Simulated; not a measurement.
# C6H7BO at 2 levels of theory: results, times and hardware

C6H7BO (SMILES Bc1cc(=C)oc1=C) has 15 atoms, and is taken here as neutral and with spin multiplicity 1. A run at the r²SCAN-D4/def2-SVP level (147 basis functions) needed 2.2 s, on 4 threads of an Arm Neoverse V1. Every run below took under ten seconds.

Neighbour distances include: C–O 1.37 to 1.38 Å, C–C 1.33 to 1.47 Å, B–C 1.54 Å, C–H 1.07 Å. Single points, run with an electronic-structure code. Hardware for each run: 4 threads of an Arm Neoverse V1.

| Method | Basis | Energy (hartree) | Wall time | Notes |
| --- | --- | --- | --- | --- |
| r²SCAN-D4 | def2-SVP (147 functions) | −332.41423 | 2.2 s | no search from other starts |
| HF | STO-3G (47 functions) | −326.62926 | 0.20 s |  |

No cost ratio is given, since the runs differ in settings.

The r²SCAN-D4/def2-SVP run was launched with `dft run input.yaml --threads 4 --pin off --max-ram 7830MiB --events-out events.jsonl --progress --plain --runs-dir runs`.

Each time is the wall time of a single run on a host shared with other jobs, which makes it rough. The program was a development build of December 2026, and later builds may differ in speed. Unless noted, its times include a search for a lower state from other starts. The results hold for the settings shown, and need not be converged.
